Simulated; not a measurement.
# CH5NS at 2 levels of theory: results, times and hardware

CH5NS (SMILES NCS) has 8 atoms, and is taken here as neutral and with spin multiplicity 3, which need not be its ground state. A run at the PBE0/def2-TZVPD level (165 basis functions) needed 5.4 s, on 2 threads of an Arm Neoverse V2.

Neighbour distances include: C–S 1.82 Å, C–N 1.45 Å, S–H 1.34 Å, N–H 1.01 Å. Single point, run with an electronic-structure code. Settings: def2-TZVPD (165 functions); unrestricted. PBE0 took 5.4 s on 2 threads of an Arm Neoverse V2. Result: energy −493.66318 hartree.

Another geometry was used too. Neighbour distances include: C–S 1.83 Å, C–N 1.44 Å, S–H 1.33 Å, N–H 1.01 Å. Single point, computed with an electronic-structure code. Settings: def2-SVP (71 functions); unrestricted; no search from other starts. r²SCAN-D4 took 1.6 s on 2 threads of an Arm Neoverse V2. Result: energy −493.56029 hartree.

The PBE0/def2-TZVPD run was launched with `dft run input.yaml --threads 2 --pin off --max-ram 4350MiB --events-out events.jsonl --progress --plain --runs-dir runs`.

Each time is the wall time of a single run on a shared host, where other jobs can slow it. The program was a development build of December 2026, and later builds may differ in speed. Unless noted, its times include a search for a lower state from other starts. Results belong to these settings; their convergence is not shown here.
